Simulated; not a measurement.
# C2FNaSe: results and run times by method

C2FNaSe (SMILES F[Se]C#[C][Na]) has 5 atoms, and is taken here as neutral and with spin multiplicity 1. A run at the r²SCAN-D4/def2-SVP level (89 basis functions) needed 2.3 s, on 1 thread of an Arm Neoverse V2. Every run below took under ten seconds.

Neighbour distances: Se–F 1.87 Å, C–Se 1.82 Å, Na–C 2.16 Å, C–C 1.22 Å. Single points, run with an electronic-structure code. Each one ran with 1 thread of an Arm Neoverse V2.
- r²SCAN-D4 (def2-SVP, 89 functions; no search from other starts): 2.3 s; energy −2739.18724 hartree
- HF (STO-3G, 42 functions): 0.24 s; energy −2706.12587 hartree

No ratio is drawn from the two times, since the runs differ in settings.

The r²SCAN-D4/def2-SVP run was launched with `dft run input.yaml --threads 1 --pin off --max-ram 2610MiB --events-out events.jsonl --progress --plain --runs-dir runs`.

Times are wall-clock times, each measured once on a host shared with other jobs, which makes it rough. The times of the program are those of a development build of December 2026. Unless noted, its times include a search for a lower state from other starts. The results hold for the settings shown, and need not be converged.
